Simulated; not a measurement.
# The cost of calculations on CH6MoN2O

CH6MoN2O has 11 atoms, and is taken here as neutral and with spin multiplicity 3, which need not be its ground state. A run at the CCSD(T)/def2-SVP level (117 basis functions) took 47 s, on 2 threads of an Intel Xeon 6975P-C (Granite Rapids).

Neighbour distances include: Mo–O 1.87 Å, Mo–N 1.94 to 1.96 Å, N–N 1.40 Å, C–N 1.45 Å. Single points, run with an electronic-structure code. Settings: unrestricted; core potential. Each one ran with 2 threads of an Intel Xeon 6975P-C (Granite Rapids).

| Method | Basis | Energy (hartree) | Correlation energy (hartree) | Wall time | Notes |
| --- | --- | --- | --- | --- | --- |
| MP2 | def2-TZVPP (264 functions) | −294.04021 | −1.33476 | 15 s | 4 frozen orbitals |
| CCSD(T) | def2-SVP (117 functions) | −293.47257 | −1.06755 | 47 s | 4 frozen orbitals |

No cost ratio is given, since the runs differ in settings.

Another geometry was used too. Neighbour distances include: Mo–O 1.74 Å, Mo–N 1.85 to 2.00 Å, N–N 1.40 Å, C–N 1.45 Å. Single point, computed with an electronic-structure code. Settings: def2-SVP (117 functions); unrestricted; no search from other starts; core potential. r²SCAN-D4 took 2.5 s on 2 threads of an Intel Xeon 6975P-C (Granite Rapids). Result: energy −294.31274 hartree.

The CCSD(T)/def2-SVP run was launched with `dft run input.yaml --threads 2 --pin off --max-ram 5220MiB --events-out events.jsonl --progress --plain --runs-dir runs`.

Each time is the wall time of a single run on a host shared with other jobs, which makes it rough. The times of the program are those of a development build of December 2026. Unless noted, its times include a search for a lower state from other starts. The results hold for the settings shown, and need not be converged.
